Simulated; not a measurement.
# The cost of calculations on SiO2

The system is a periodic cell of composition SiO2. A run at the r²SCAN level (36 atoms, 3×3×3 k mesh) finished in 4.9 min, on 1 thread of an Arm Neoverse V2. Every run below took under ten minutes.

Cell: 36 atoms, space group Cm, edges of 9.181, 9.181 and 8.932 Å, angles of 98.7°, 98.7° and 110.9°, 18.83 Å³ per atom. Single points with forces, stress, populations, fields on a grid and field gradients, computed with an electronic-structure code. Settings: a 3×3×3 k mesh; no spin polarisation. Hardware for each run: 1 thread of an Arm Neoverse V2.

| Method | Basis | Gap (eV) | Pressure (GPa) | Largest force (eV/Å) | Wall time |
| --- | --- | --- | --- | --- | --- |
| PBE | PAW, 420 eV | 5.62 | 3.4 | 0.372 | 2.6 min |
| r²SCAN | PAW, 500 eV | 6.32 | 0.1 | 0.075 | 4.9 min |

No cost ratio is given, since the runs differ in settings.

The r²SCAN run was launched with `dft run input.yaml --threads 1 --pin off --max-ram 3072MiB --backend cpu --events-out ev --progress --plain --runs-dir out`.

Each time is the wall time of a single run on a host shared with other jobs, which makes it rough. The program was a development build of December 2026, and later builds may differ in speed. Gaps are read on the k mesh, which can miss the band edges. The results hold for the settings shown, and need not be converged.
